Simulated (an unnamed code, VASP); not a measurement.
# What PBE and HSE06 cost for TiO2

The system is a slab of composition TiO2. A run at the HSE06 level (3 atoms, 9×9×1 k mesh) finished in 47 s in the unnamed code, on one NVIDIA H100 GPU and 2 threads of an AMD EPYC 7R13 (Zen 3).

Cell: 3 atoms, edges of 2.863, 2.863 and 29.343 Å, angles of 90°, 90° and 120°. Single points with forces and stress, computed with the unnamed code. Settings: no spin polarisation.

| Method | Basis | k mesh | Gap (eV) | Largest force (eV/Å) | Wall time | Hardware | Notes |
| --- | --- | --- | --- | --- | --- | --- | --- |
| PBE | PAW, 420 eV | 9×9×1 | 1.25 | 0.392 | 1.5 s | 4 threads, Arm Neoverse V1 |  |
| r²SCAN | PAW, 500 eV | 12×12×1 | 1.55 | 0.003 | 8.3 s | 2 threads, AMD EPYC 7R13 (Zen 3) | also bands on a path |
| HF | PAW, 420 eV | 9×9×1 | 11.30 | 1.432 | 39 s | 1 × NVIDIA H100 + 2 threads, AMD EPYC 7R13 (Zen 3) | also bands on a path |
| HSE06 | PAW, 420 eV | 9×9×1 | 2.72 | 0.388 | 47 s | 1 × NVIDIA H100 + 2 threads, AMD EPYC 7R13 (Zen 3) | also bands on a path and fields on a grid |
| PBE0 | PAW, 420 eV | 9×9×1 | 3.48 | 0.394 | 42 s | 1 × NVIDIA H100 + 2 threads, AMD EPYC 7R13 (Zen 3) | also bands on a path |

No ratio to PBE is drawn for r²SCAN, HSE06 or PBE0, since the runs differ in hardware and settings. The gap is 1.47 eV wider with HSE06 than with PBE.

Another structure of this composition, at the start: 3 atoms, edges of 2.989, 2.989 and 28.959 Å, angles of 90°, 90° and 120°. Relaxations of the atoms and part of the cell, run with the unnamed code. Settings: a 12×12×1 k mesh; no spin polarisation. Hardware for each run: one NVIDIA H100 GPU and 2 threads of an AMD EPYC 7R13 (Zen 3).

| Method | Basis | Gap (eV) | Wall time |
| --- | --- | --- | --- |
| PBEsol | PAW, 420 eV | 2.80 | 8.2 s |
| r²SCAN | PAW, 500 eV | 3.16 | 15 s |

No ratio is drawn from the two times, since the runs differ in settings.

Cell: 3 atoms, edges of 2.863, 2.863 and 29.343 Å, angles of 90°, 90° and 120°. Single points with forces and stress, computed with VASP 6.6.1. Settings: a 9×9×1 k mesh; no spin polarisation. Hardware for each run: 1 MPI rank on an AMD EPYC (Zen 5).

| Method | Basis | Gap (eV) | Largest force (eV/Å) | Notes |
| --- | --- | --- | --- | --- |
| PBE | PAW (O, Ti_sv), 520 eV | 1.23 | 0.463 |  |
| r²SCAN | PAW (O, Ti_sv), 580 eV | 1.59 | 0.106 |  |
| HSE06 | PAW (O, Ti_sv), 520 eV | 2.69 | 0.319 | also fields on a grid |

The gap is 1.46 eV wider with HSE06 than with PBE.

The starting cell is the same as just above. Relaxation of the atoms and part of the cell, computed with the unnamed code. Settings: plane waves to 420 eV with PAW; a 6×6×1 k mesh; no spin polarisation. HSE06 took 49 s on one NVIDIA H100 GPU and 2 threads of an AMD EPYC 7R13 (Zen 3). Result: gap 2.77 eV.

Each step of the HSE06 (VASP) run was launched with `mpirun -np 1 vasp_std > vasp.out`.

Each time is the wall time of a single run on a host shared with other jobs, which makes it rough. Other jobs may have used the GPU too. The times of the unnamed code are those of a development build of December 2026. Gaps lie between the cell's highest filled and lowest empty level on the k mesh. Results belong to these settings; their convergence is not shown here.
